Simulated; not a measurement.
# How long does r²SCAN take for C2H5AlBBr?

C2H5AlBBr has 10 atoms, and is taken here as neutral and with spin multiplicity 1. A run at the r²SCAN-D4/def2-SVP level (117 basis functions) needed 2.8 s, on 2 threads of an Arm Neoverse V1.

Neighbour distances include: Al–Br 2.34 Å, B–Br 2.29 Å, Al–C 2.32 to 2.33 Å, C–C 1.22 Å. Single points, computed with an electronic-structure code. Each run used 2 threads of an Arm Neoverse V1.

| Method | Basis | Energy (hartree) | Wall time | Notes |
| --- | --- | --- | --- | --- |
| r²SCAN-D4 | def2-SVP (117 functions) | −2920.06451 | 2.8 s | no search from other starts |
| HF | STO-3G (47 functions) | −2885.77360 | 0.29 s |  |

No ratio is drawn from the two times, since the runs differ in settings.

The r²SCAN-D4/def2-SVP run was launched with `dft run input.yaml --threads 2 --pin off --max-ram 4350MiB --events-out events.jsonl --progress --plain --runs-dir runs`.

Each time is the wall time of a single run on a host shared with other jobs, which makes it rough. The program was a development build of December 2026, and later builds may differ in speed. Unless noted, its times include a search for a lower state from other starts. Results belong to these settings; their convergence is not shown here.
